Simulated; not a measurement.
# The cost of calculations on CH3CuF3OP

CH3CuF3OP has 10 atoms, and is taken here as neutral and with spin multiplicity 3, which need not be its ground state. A run at the PBE0/def2-SVPD level (194 basis functions) took 47 s, on 2 threads of an AMD EPYC 7R43 (Zen 3).

Neighbour distances include: Cu–P 2.18 Å, Cu–F 2.01 Å, P–F 1.61 Å, P–O 1.48 Å. Single point, run with an electronic-structure code. Settings: def2-SVPD (194 functions); unrestricted. PBE0 took 47 s on 2 threads of an AMD EPYC 7R43 (Zen 3). Result: energy −2395.08143 hartree.

Another geometry was used too. Neighbour distances include: Cu–P 2.19 Å, Cu–F 2.03 Å, P–F 1.66 Å, P–O 1.45 Å. Single point, run with an electronic-structure code. Settings: def2-SVP (134 functions); unrestricted; no search from other starts. r²SCAN-D4 took 9.6 s on 2 threads of an AMD EPYC 7R43 (Zen 3). Result: energy −2395.59388 hartree.

The PBE0/def2-SVPD run was launched with `dft run input.yaml --threads 2 --pin off --max-ram 6090MiB --events-out events.jsonl --progress --plain --runs-dir runs`.

Times are wall-clock times, each measured once on a shared host, where other jobs can slow it. The times of the program are those of a development build of December 2026. Unless noted, its times include a search for a lower state from other starts. The results hold for the settings shown, and need not be converged.
